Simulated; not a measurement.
# C5H9BFN: results and run times by method

C5H9BFN (SMILES C=CCC=NBCF) has 17 atoms, and is taken here as neutral and with spin multiplicity 1. A run at the r²SCAN-D4/def2-SVP level (157 basis functions) took 0.89 s, on 4 threads of an AMD EPYC 9R45 (Zen 5). Every run below took under ten seconds.

Neighbour distances include: C–F 1.38 Å, C–N 1.24 Å, C–C 1.32 to 1.50 Å, B–N 1.34 Å. Single points, run with an electronic-structure code. Hardware for each run: 4 threads of an AMD EPYC 9R45 (Zen 5).

| Method | Basis | Energy (hartree) | Wall time | Notes |
| --- | --- | --- | --- | --- |
| r²SCAN-D4 | def2-SVP (157 functions) | −374.87239 | 0.89 s | no search from other starts |
| HF | STO-3G (49 functions) | −368.37211 | 0.14 s |  |

No ratio is drawn from the two times, since the runs differ in settings.

The r²SCAN-D4/def2-SVP run was launched with `dft run input.yaml --threads 4 --pin off --max-ram 7830MiB --events-out events.jsonl --progress --plain --runs-dir runs`.

Times are wall-clock times, each measured once on a shared host, where other jobs can slow it. The times of the program are those of a development build of December 2026. Unless noted, its times include a search for a lower state from other starts. The results hold for the settings shown, and need not be converged.
